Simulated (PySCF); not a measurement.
# Si3N3H9O at 2 levels of theory: results, times and hardware

Si3N3H9O (SMILES O[SiH]1N[SiH2]N[SiH2]N1) has 16 atoms, and is taken here as neutral and with spin multiplicity 1. An NMR calculation at the PBE0/pcSseg-1 level (185 basis functions) needed 23 s in PySCF, on 1 thread of an Arm Neoverse V1.

Neighbour distances include: Si–O 1.63 Å, Si–N 1.72 to 1.73 Å, Si–H 1.46 to 1.47 Å, O–H 0.95 Å. NMR calculations, computed with PySCF 2.14.0 (with in-house routines). Settings: density fitting. Each run used 1 thread of an Arm Neoverse V1.

| Method | Basis | Mean H shielding (ppm) | HOMO–LUMO gap (eV) | Wall time | Notes |
| --- | --- | --- | --- | --- | --- |
| OPBE | MINI (56 functions) | 29.87 | 6.36 | 10 s | also field gradients |
| PBE0 | pcSseg-1 (185 functions) | 28.56 | 7.90 | 23 s |  |

No ratio is drawn from the two times, since the runs differ in settings.

Each time is the wall time of a single run on a host shared with other jobs, which makes it rough. Results belong to these settings; their convergence is not shown here.
